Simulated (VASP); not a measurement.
# How long does r²SCAN take for RbMg?

The system is a crystal of composition RbMg. A run at the r²SCAN level (2 atoms, 4×4×4 k mesh) finished in 63 s in VASP, with 1 MPI rank on an AMD EPYC 7R13 (Zen 3). Every run below took under five minutes.

Starting cell: 2 atoms, space group Pm-3m, edges of 4.202 Å, angles of 90°, 37.09 Å³ per atom. Relaxation of cell and atoms, computed with VASP 6.6.1. Settings: plane waves to 600 eV with PAW (Mg, Rb_sv); an 8×8×8 k mesh; no spin polarisation. LDA took 33 s with 1 MPI rank on an Intel Xeon Platinum 8488C (Sapphire Rapids). Result: relaxed volume 42.65 Å³/atom, no gap.

The cell is the same as at the start above. Single point with fields on a grid, run with VASP 6.6.1. Settings: plane waves to 520 eV with PAW (Mg, Rb_sv); a 4×4×4 k mesh; no spin polarisation. r²SCAN took 63 s with 1 MPI rank on an AMD EPYC 7R13 (Zen 3). Result: no gap, pressure 3.8 GPa.

The r²SCAN run was launched with `mpirun -np 1 vasp_std > vasp.out`.

Times are wall-clock times, each measured once on a host shared with other jobs, which makes it rough. The results hold for the settings shown, and need not be converged.
